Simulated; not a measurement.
# C4H8GeSSi at 3 levels of theory: results, times and hardware

C4H8GeSSi (SMILES SC1=CC=C[SiH]1[GeH3]) has 15 atoms, and is taken here as neutral and with spin multiplicity 1. A run at the CCSD(T)/def2-SVP level (164 basis functions) needed 4.7 min, on 2 threads of an AMD EPYC (Zen 3). Every run below took under five minutes.

Neighbour distances include: Ge–Si 2.38 Å, C–S 1.75 Å, Si–C 1.86 to 1.89 Å, C–C 1.36 to 1.47 Å. Single points, run with an electronic-structure code. Hardware for each run: 2 threads of an AMD EPYC (Zen 3).
- MP2 (def2-TZVPP, 368 functions; 23 frozen orbitals): 2.0 min; energy −2919.19134 hartree, correlation energy −1.19144 hartree
- CCSD(T) (def2-SVP, 164 functions; 23 frozen orbitals): 4.7 min; energy −2918.41456 hartree, correlation energy −1.08978 hartree

No ratio is drawn from the two times, since the runs differ in settings.

Another geometry was used too. Neighbour distances include: Ge–Si 2.34 Å, C–S 1.75 Å, Si–C 1.88 to 1.90 Å, C–C 1.34 to 1.44 Å. Single point, computed with an electronic-structure code. Settings: def2-SVP (164 functions); no search from other starts. r²SCAN-D4 took 12 s on 2 threads of an AMD EPYC (Zen 3). Result: energy −2921.14885 hartree, HOMO–LUMO gap 2.86 eV.

The CCSD(T)/def2-SVP run was launched with `dft run input.yaml --threads 2 --pin off --max-ram 5220MiB --events-out events.jsonl --progress --plain --runs-dir runs`.

Times are wall-clock times, each measured once on a shared host, where other jobs can slow it. The times of the program are those of a development build of December 2026. Unless noted, its times include a search for a lower state from other starts. The results hold for the settings shown, and need not be converged.
